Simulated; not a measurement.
# Mg8CdAl15O32: results and run times by method

The system is a supercell of composition Mg8CdAl15O32. A run at the HSE06 level (56 atoms, 1×1×1 shifted k mesh) finished in 54 s, on one NVIDIA GB300 GPU and 8 threads of an Arm Neoverse V2.

Cell: 56 atoms, edges of 8.106 Å, angles of 90°, 9.51 Å³ per atom. Single point with forces, populations and analysis of states, run with an electronic-structure code. Settings: plane waves to 420 eV with PAW; a 1×1×1 shifted k mesh; spin-polarised; symmetry off. HSE06 took 54 s on one NVIDIA GB300 GPU and 8 threads of an Arm Neoverse V2. Result: gap 0.60 eV, largest force 0.301 eV/Å, net moment 1.00 μB.

Starting cell: 56 atoms, edges of 8.106 Å, angles of 90°, 9.51 Å³ per atom. Its atoms' positions may differ from those above. Relaxation of the atoms, computed with an electronic-structure code. Further output: populations. Settings: plane waves to 420 eV with PAW; a 1×1×1 shifted k mesh; spin-polarised; symmetry off. PBEsol took 10 s on one NVIDIA GB300 GPU and 8 threads of an Arm Neoverse V2. Result: no gap, net moment 1.00 μB.

The HSE06 run was launched with `dft run in.yaml --threads 8 --pin off --max-ram 118750MiB --runs-dir r --events-out ev --progress --plain --backend cuda --devices 0,`.

Times are wall-clock times, each measured once on a shared host, where other jobs can slow it. Other jobs may have used the GPU too. The times of the program are those of a development build of December 2026. With spin, its times can include a search for a lower state. Gaps lie between the cell's highest filled and lowest empty level on the k mesh. The 1×1×1 mesh is coarse, and a denser one would cost more. The results hold for the settings shown, and need not be converged.
